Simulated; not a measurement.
# C2H4AlI at 2 levels of theory: results, times and hardware

C2H4AlI (SMILES C[CH-][Al+][I]) has 8 atoms, and is taken here as neutral and with spin multiplicity 1. A run at the r²SCAN-D4/def2-SVP level (92 basis functions) finished in 6.3 s, on 1 thread of an AMD EPYC (Zen 3). Every run below took under ten seconds.

Neighbour distances: Al–I 2.56 Å, Al–C 1.91 Å, C–C 1.53 Å, C–H 1.09 to 1.12 Å. Single points, computed with an electronic-structure code. Each one ran with 1 thread of an AMD EPYC (Zen 3).

| Method | Basis | Energy (hartree) | Wall time | Notes |
| --- | --- | --- | --- | --- |
| r²SCAN-D4 | def2-SVP (92 functions) | −618.60535 | 6.3 s | no search from other starts; core potential |
| HF | STO-3G (50 functions) | −7166.76024 | 1.8 s |  |

No cost ratio is given, since the runs differ in settings.

The r²SCAN-D4/def2-SVP run was launched with `dft run input.yaml --threads 1 --pin off --max-ram 2610MiB --events-out events.jsonl --progress --plain --runs-dir runs`.

Each time is the wall time of a single run on a host shared with other jobs, which makes it rough. The program was a development build of December 2026, and later builds may differ in speed. Unless noted, its times include a search for a lower state from other starts. The results hold for the settings shown, and need not be converged.
